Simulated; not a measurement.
What PBE and CCSD(T) cost for C2H8AlNSi

C2H8AlNSi (SMILES [CH3][Al]1[NH][SiH]1C) has 13 atoms, and is taken here as neutral and with spin multiplicity 1. A run at the CCSD(T)/def2-TZVPP level (289 basis functions) needed 3.7 min, on 4 threads of an Arm Neoverse V1. Every run below took under five minutes.

Neighbour distances include: Al–Si 2.31 Å, Si–N 1.76 Å, Al–N 1.78 Å, Si–C 1.88 Å. Single points, computed with an electronic-structure code. Each one ran with 4 threads of an Arm Neoverse V1.

Method     Basis                       Energy (hartree)  Correlation energy (hartree)  HOMO–LUMO gap (eV)  Dipole (D)  Wall time  Notes
PBE-D4     def2-TZVPP (289 functions)  −667.34567        –                             3.73                1.46        3.1 s      also forces
r²SCAN-D4  def2-TZVPP (289 functions)  −667.67484        –                             4.19                1.48        6.0 s      also forces
PBE0-D4    def2-TZVPP (289 functions)  −667.41313        –                             5.47                –           3.9 s
ωB97M-V    def2-TZVPP (289 functions)  −667.69529        –                             8.96                1.47        15 s       also forces
ωB97X-V    def2-TZVPP (289 functions)  −667.67683        –                             9.51                –           11 s
B2PLYP     def2-TZVPP (289 functions)  −667.44537        –                             –                   –           7.5 s      13 frozen orbitals
MP2        def2-QZVPP (551 functions)  −666.62522        −0.81279                      –                   –           34 s       13 frozen orbitals
CCSD(T)    def2-TZVPP (289 functions)  −666.63531        −0.84532                      –                   –           3.7 min    13 frozen orbitals

With matching settings and hardware, r²SCAN-D4/def2-TZVPP took about 1.9 times as long as PBE-D4/def2-TZVPP, and ωB97M-V/def2-TZVPP about 4.8 times. No ratio to PBE-D4/def2-TZVPP is drawn for the other higher levels, since the runs differ in settings.

The CCSD(T)/def2-TZVPP run was launched with:
    dft run in.yaml --threads 4 --pin off --events-out ev --progress --plain --max-ram 10444MiB

Times are wall-clock times, each measured once on a host shared with other jobs, which makes it rough. The program was a development build of December 2026, and later builds may differ in speed. Unless noted, its times include a search for a lower state from other starts. Results belong to these settings; their convergence is not shown here.
